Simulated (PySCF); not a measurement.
# The cost of calculations on C3H6F6O2Si

C3H6F6O2Si (SMILES OC(C(F)(F)F)C(F)(F)F.O[SiH3]) has 18 atoms, and is taken here as neutral and with spin multiplicity 1. An NMR calculation at the PBE0/pcSseg-1 level (241 basis functions) needed 79 s in PySCF, on 1 thread of an Intel Xeon Platinum 8488C (Sapphire Rapids). Every run below took under five minutes.

Neighbour distances include: Si–O 1.64 Å, C–F 1.33 to 1.34 Å, C–O 1.37 Å, C–C 1.55 Å. No bond of normal length joins C3H2F6O and SiH4O, which come within 1.70 Å. TDDFT calculation with polarisability, run with PySCF 2.14.0 (with in-house routines). Settings: cc-pVDZ (202 functions); density fitting. BHandHLYP (3 singlets) took 58 s on 1 thread of an Intel Xeon Platinum 8488C (Sapphire Rapids). Result: lowest singlet excitation 8.13 eV, HOMO–LUMO gap 11.16 eV.

The geometry is the same as above. NMR calculation with field gradients, run with PySCF 2.14.0 (with in-house routines). Settings: pcSseg-1 (241 functions); density fitting. PBE0 took 79 s on 1 thread of an Intel Xeon Platinum 8488C (Sapphire Rapids). Result: mean C shielding 73.4 ppm, mean H shielding 27.06 ppm, HOMO–LUMO gap 8.57 eV.

Each time is the wall time of a single run on a host shared with other jobs, which makes it rough. Results belong to these settings; their convergence is not shown here.
